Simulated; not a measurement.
# RuCl4: results and run times by method

The system is a crystal of composition RuCl4. A relaxation of the atoms at the r²SCAN+U level (5 atoms, 5×5×8 k mesh) needed 1.8 min, on 2 threads of an Arm Neoverse V1, building on an earlier run. Every run below took under five minutes.

Starting cell: 5 atoms, space group Cmmm, edges of 5.820, 5.820 and 3.604 Å, angles of 90°, 90° and 92.8°, 24.39 Å³ per atom. Relaxation of the atoms, computed with an electronic-structure code. Further output: DOS, Bader charges, populations and fields on a grid. Settings: plane waves to 500 eV with PAW; a 5×5×8 k mesh; no spin polarisation; started from an earlier run. r²SCAN+U (U = 3.05 eV on Ru) took 1.8 min on 2 threads of an Arm Neoverse V1. Result: no gap.

Another cell: 5 atoms, space group Cmmm, edges of 5.696, 5.696 and 3.527 Å, angles of 90°, 90° and 92.8°, 22.86 Å³ per atom. Single point with forces and stress, run with an electronic-structure code. Settings: plane waves to 420 eV with PAW; a 3×3×5 k mesh; no spin polarisation. PBE took 3.3 s on 1 thread of an Arm Neoverse V1. Result: no gap, pressure 2.9 GPa, largest force 0.347 eV/Å.

The r²SCAN+U run was launched with `dft run input.yaml --threads 2 --pin off --max-ram 3584MiB --backend cpu --events-out ev --progress --plain --runs-dir out`.

Times are wall-clock times, each measured once on a shared host, where other jobs can slow it. The program was a development build of December 2026, and later builds may differ in speed. The results hold for the settings shown, and need not be converged.
